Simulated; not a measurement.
# Timings for C3H6F2O2S: HF and r²SCAN

C3H6F2O2S (SMILES CC(F)S(=O)(=O)CF) has 14 atoms, and is taken here as neutral and with spin multiplicity 1. A run at the r²SCAN-D4/def2-SVP level (146 basis functions) finished in 1.7 s, on 4 threads of an Arm Neoverse V2. Every run below took under ten seconds.

Neighbour distances include: S–O 1.43 Å, C–S 1.85 to 1.86 Å, C–F 1.35 to 1.37 Å, C–C 1.50 Å. Single points, run with an electronic-structure code. Each run used 4 threads of an Arm Neoverse V2.

| Method | Basis | Energy (hartree) | Wall time | Notes |
| --- | --- | --- | --- | --- |
| r²SCAN-D4 | def2-SVP (146 functions) | −865.43156 | 1.7 s | no search from other starts |
| HF | STO-3G (50 functions) | −852.23202 | 0.18 s |  |

No ratio is drawn from the two times, since the runs differ in settings.

The r²SCAN-D4/def2-SVP run was launched with `dft run input.yaml --threads 4 --pin off --max-ram 7830MiB --events-out events.jsonl --progress --plain --runs-dir runs`.

Times are wall-clock times, each measured once on a shared host, where other jobs can slow it. The times of the program are those of a development build of December 2026. Unless noted, its times include a search for a lower state from other starts. The results hold for the settings shown, and need not be converged.
